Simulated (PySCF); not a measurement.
# C6H11N: results and run times by method

C6H11N (SMILES C=CCN(C)C=C) has 18 atoms, and is taken here as neutral and with spin multiplicity 1. An NMR calculation at the PBE0/pcSseg-1 level (174 basis functions) needed 21 s in PySCF, on 1 thread of an Arm Neoverse V1. Every run below took under a minute.

Neighbour distances: C–N 1.38 to 1.45 Å, C–C 1.32 to 1.50 Å, C–H 1.07 to 1.10 Å. NMR calculations, run with PySCF 2.14.0 (with in-house routines). Settings: density fitting. Each one ran with 1 thread of an Arm Neoverse V1.
- PBE0 (pcSseg-1, 174 functions; continuum solvent, chloroform): 21 s; mean C shielding 86.7 ppm, mean H shielding 27.48 ppm, HOMO–LUMO gap 5.95 eV
- mPW1PW91 (pcseg-1, 153 functions; also field gradients): 19 s; mean C shielding 96.6 ppm, mean H shielding 27.75 ppm, HOMO–LUMO gap 5.82 eV

No cost ratio is given, since the runs differ in settings.

Each time is the wall time of a single run on a host shared with other jobs, which makes it rough. The results hold for the settings shown, and need not be converged.
